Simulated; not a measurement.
# The cost of calculations on C3H7FO

C3H7FO has 12 atoms, and is taken here with a charge of −1 and with spin multiplicity 2. A run at the PBE0-DH/def2-mTZVP level (121 basis functions) took 16 s, on 4 threads of an Arm Neoverse V2. Every run below took under a minute.

Neighbour distances include: C–F 1.40 Å, C–O 1.40 Å, C–C 1.50 to 1.51 Å, O–H 0.96 Å. Single points, computed with an electronic-structure code. Settings: def2-mTZVP (121 functions); unrestricted. Each run used 4 threads of an Arm Neoverse V2.
- PBEsol: 7.0 s; energy −292.20858 hartree
- PBE0-DH (5 frozen orbitals): 16 s; energy −293.24799 hartree

No ratio is drawn from the two times, because of searches for a lower state.

The PBE0-DH run was launched with `dft run in.yaml --threads 4 --pin off --events-out ev --progress --plain --max-ram 10444MiB`.

Each time is the wall time of a single run on a host shared with other jobs, which makes it rough. The times of the program are those of a development build of December 2026. Unless noted, its times include a search for a lower state from other starts. Results belong to these settings; their convergence is not shown here.
